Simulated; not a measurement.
# What HF and r²SCAN cost for C2H7LiN2

C2H7LiN2 (SMILES [Li][NH]C(C)N) has 12 atoms, and is taken here as neutral and with spin multiplicity 1. A run at the r²SCAN-D4/def2-SVP level (100 basis functions) needed 6.3 s, on 2 threads of an AMD EPYC (Zen 3).

Neighbour distances include: C–N 1.43 to 1.46 Å, C–C 1.54 Å, Li–N 1.72 Å, N–H 1.02 Å. Single points, run with an electronic-structure code. Each run used 2 threads of an AMD EPYC (Zen 3).

| Method | Basis | Energy (hartree) | Wall time | Notes |
| --- | --- | --- | --- | --- |
| r²SCAN-D4 | def2-SVP (100 functions) | −197.17600 | 6.3 s | no search from other starts |
| HF | STO-3G (32 functions) | −193.68408 | 1.3 s |  |

No ratio is drawn from the two times, since the runs differ in settings.

The r²SCAN-D4/def2-SVP run was launched with `dft run input.yaml --threads 2 --pin off --max-ram 4350MiB --events-out events.jsonl --progress --plain --runs-dir runs`.

Each time is the wall time of a single run on a host shared with other jobs, which makes it rough. The program was a development build of December 2026, and later builds may differ in speed. Unless noted, its times include a search for a lower state from other starts. Results belong to these settings; their convergence is not shown here.
